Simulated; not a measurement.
# Timings for CH3LiN: PBE, CCSD(T) and more

CH3LiN has 6 atoms, and is taken here as neutral and with spin multiplicity 2. A run at the CCSD(T)/def2-TZVPP level (123 basis functions) needed 25 s, on 2 threads of an Arm Neoverse V2. Every run below took under a minute.

Neighbour distances: Li–N 1.87 Å, Li–C 2.37 Å, C–H 1.08 Å. Single points, run with an electronic-structure code. Settings: def2-TZVPP (123 functions); unrestricted. Each run used 2 threads of an Arm Neoverse V2.

| Method | Energy (hartree) | Correlation energy (hartree) | Wall time | Notes |
| --- | --- | --- | --- | --- |
| PBE-D4 | −101.87198 | – | 12 s |  |
| r²SCAN-D4 | −101.96005 | – | 44 s |  |
| B3LYP-D4 | −102.03784 | – | 13 s |  |
| PBE0-D4 | −101.88225 | – | 11 s |  |
| ωB97M-V | −101.96035 | – | 42 s |  |
| CCSD(T) | −101.80558 | −0.38273 | 25 s | 2 frozen orbitals |

No ratio to PBE-D4 is drawn for the higher levels, because of different settings or searches for a lower state. ⟨S²⟩ of the unrestricted determinant reaches 1.78, against 0.75 for a pure spin state.

The CCSD(T) run was launched with `dft run in.yaml --threads 2 --pin off --events-out ev --progress --plain --max-ram 4352MiB`.

Each time is the wall time of a single run on a shared host, where other jobs can slow it. The times of the program are those of a development build of December 2026. Unless noted, its times include a search for a lower state from other starts. The results hold for the settings shown, and need not be converged.
